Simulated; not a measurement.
What PBEsol and HSE06 cost for Ga31GeSb32

The system is a supercell of composition Ga31GeSb32 with a charge of −1 per cell. A run at the HSE06 level (64 atoms, 1×1×1 shifted k mesh) took 87 s, on one NVIDIA GB300 GPU and 8 threads of an Arm Neoverse V2.

Cell: 64 atoms, edges of 12.227 Å, angles of 90°, 28.56 Å³ per atom. Single point with forces, populations and analysis of states, run with an electronic-structure code. Settings: plane waves to 420 eV with PAW; a 1×1×1 shifted k mesh; no spin polarisation; symmetry off. HSE06 took 87 s on one NVIDIA GB300 GPU and 8 threads of an Arm Neoverse V2. Result: largest force 0.113 eV/Å.

At one k point in this cell, the results of HSE06 may be off.

Starting cell: 64 atoms, edges of 12.227 Å, angles of 90°, 28.56 Å³ per atom. Its atoms' positions may differ from those above. Relaxation of the atoms, computed with an electronic-structure code. Further output: populations. Settings: plane waves to 420 eV with PAW; a 1×1×1 shifted k mesh; no spin polarisation; symmetry off. PBEsol took 9.8 s on one NVIDIA GB300 GPU and 8 threads of an Arm Neoverse V2. Result: gap 0.47 eV.

The HSE06 run was launched with:
    dft run in.yaml --threads 8 --pin off --max-ram 118750MiB --runs-dir r --events-out ev --progress --plain --backend cuda --devices 0,

Each time is the wall time of a single run on a host shared with other jobs, which makes it rough. Other jobs may have used the GPU too. The times of the program are those of a development build of December 2026. Gaps lie between the cell's highest filled and lowest empty level on the k mesh. Results belong to these settings; their convergence is not shown here.
